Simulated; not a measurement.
# The cost of calculations on SrAgP

The system is a crystal of composition SrAgP. A relaxation of cell and atoms at the r²SCAN level (6 atoms, 9×9×4 k mesh) finished in 65 s, on 1 thread of an Arm Neoverse V2. Every run below took under five minutes.

Starting cell: 6 atoms, space group P6_3/mmc, edges of 4.405, 4.405 and 8.334 Å, angles of 90°, 90° and 120°, 23.35 Å³ per atom. Relaxations of cell and atoms, run with an electronic-structure code. Settings: a 9×9×4 k mesh; no spin polarisation.

| Method | Basis | Relaxed volume (Å³/atom) | Gap (eV) | Wall time | Hardware |
| --- | --- | --- | --- | --- | --- |
| PBE | PAW, 420 eV | 23.71 | 0.11 | 54 s | 1 thread, Arm Neoverse V1 |
| r²SCAN | PAW, 500 eV | 23.32 | 0.59 | 65 s | 1 thread, Arm Neoverse V2 |

No cost ratio is given, since the runs differ in hardware and settings.

The r²SCAN run was launched with `dft run input.yaml --threads 1 --pin off --max-ram 2560MiB --backend cpu --events-out ev --progress --plain --runs-dir out`.

Times are wall-clock times, each measured once on a host shared with other jobs, which makes it rough. The program was a development build of December 2026, and later builds may differ in speed. Gaps are read on the k mesh, which can miss the band edges. The results hold for the settings shown, and need not be converged.
